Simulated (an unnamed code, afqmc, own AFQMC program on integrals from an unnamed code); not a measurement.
# CH6O3SZr: results and run times by method

CH6O3SZr has 12 atoms, and is taken here as neutral and with spin multiplicity 1. A run at the CCSD(T)/def2-TZVPP level (306 basis functions) took 4.3 s in the unnamed code, on one NVIDIA H100 GPU and 1 thread of an AMD EPYC 7R13 (Zen 3).

Neighbour distances include: Zr–S 2.49 Å, Zr–O 1.91 to 1.92 Å, C–O 1.38 Å, S–H 1.35 Å. Single points, computed with the unnamed code. Settings: core potential. Each one ran with one NVIDIA H100 GPU and 1 thread of an AMD EPYC 7R13 (Zen 3).

| Method | Basis | Energy (hartree) | Correlation energy (hartree) | Wall time | Notes |
| --- | --- | --- | --- | --- | --- |
| PBE | def2-TZVP (237 functions) | −712.55551 | – | 2.2 s | unrestricted |
| r²SCAN | def2-TZVP (237 functions) | −712.87126 | – | 3.1 s | unrestricted |
| HF | def2-SVP (135 functions) | −709.92190 | – | 2.2 s | unrestricted |
| B3LYP | def2-TZVP (237 functions) | −713.04782 | – | 2.8 s | unrestricted |
| PBE0 | def2-TZVP (237 functions) | −712.56107 | – | 2.5 s | unrestricted |
| ωB97M-V | def2-TZVP (237 functions) | −712.80681 | – | 5.5 s | unrestricted |
| B2PLYP | def2-TZVP (237 functions) | −712.53629 | – | 3.0 s | 13 frozen orbitals; unrestricted |
| MP2 | def2-QZVPP (559 functions) | −711.71766 | −1.29327 | 4.3 s | 13 frozen orbitals |
| CCSD(T) | def2-TZVPP (306 functions) | −711.67509 | −1.27908 | 4.3 s | 13 frozen orbitals |

No ratio to PBE/def2-TZVP is drawn for the higher levels, because of different settings or searches for a lower state.

The geometry is the same as above. Single point, computed with afqmc (an in-house AFQMC program). Settings: def2-SVP (135 functions); 38 correlated electrons; integrals made beforehand; AFQMC/CISD (phaseless, with the CISD trial state; statistical error 0.62 millihartree). Result: energy −710.93299 hartree.

The CCSD(T)/def2-TZVPP run was launched with `dft run in.yaml --threads 1 --pin off --events-out ev --progress --plain --max-ram 16896MiB --backend cuda --devices 0, --max-vram 18GiB`.

Times are wall-clock times, each measured once on a shared host, where other jobs can slow it. Other jobs may have used the GPU too. The unnamed code was a development build of December 2026, and later builds may differ in speed. Unless noted, its times include a search for a lower state from other starts. The results hold for the settings shown, and need not be converged.
